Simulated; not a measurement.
The cost of calculations on Li64NS32

The system is a supercell of composition Li64NS32 with a charge of +1 per cell. A run at the HSE06 level (97 atoms, 1×1×1 shifted k mesh) finished in 87 s, on one NVIDIA H100 GPU and 4 threads of an AMD EPYC 7R13 (Zen 3). Every run below took under five minutes.

Cell: 97 atoms, edges of 11.314 Å, angles of 90°, 14.93 Å³ per atom. Single point with forces, populations, fields on a grid and analysis of states, computed with an electronic-structure code. Settings: plane waves to 420 eV with PAW; a 1×1×1 shifted k mesh; no spin polarisation; symmetry off. HSE06 took 87 s on one NVIDIA H100 GPU and 4 threads of an AMD EPYC 7R13 (Zen 3). Result: gap 1.11 eV, largest force 1.202 eV/Å.

The forces show that the atoms are well away from equilibrium.

Starting cell: 97 atoms, edges of 11.314 Å, angles of 90°, 14.93 Å³ per atom. Its atoms' positions may differ from those above. Relaxation of the atoms, run with an electronic-structure code. Further output: populations. Settings: plane waves to 420 eV with PAW; a 1×1×1 shifted k mesh; no spin polarisation; symmetry off. PBEsol took 38 s on one NVIDIA H100 GPU and 4 threads of an AMD EPYC 7R13 (Zen 3). Result: no gap.

The HSE06 run was launched with:
    dft run in.yaml --threads 4 --pin off --max-ram 61750MiB --runs-dir r --events-out ev --progress --plain --backend cuda --devices 0, --max-vram 37GiB

Times are wall-clock times, each measured once on a host shared with other jobs, which makes it rough. Other jobs may have used the GPU too. The times of the program are those of a development build of December 2026. Gaps lie between the cell's highest filled and lowest empty level on the k mesh. The 1×1×1 mesh is coarse, and a denser one would cost more. The results hold for the settings shown, and need not be converged.
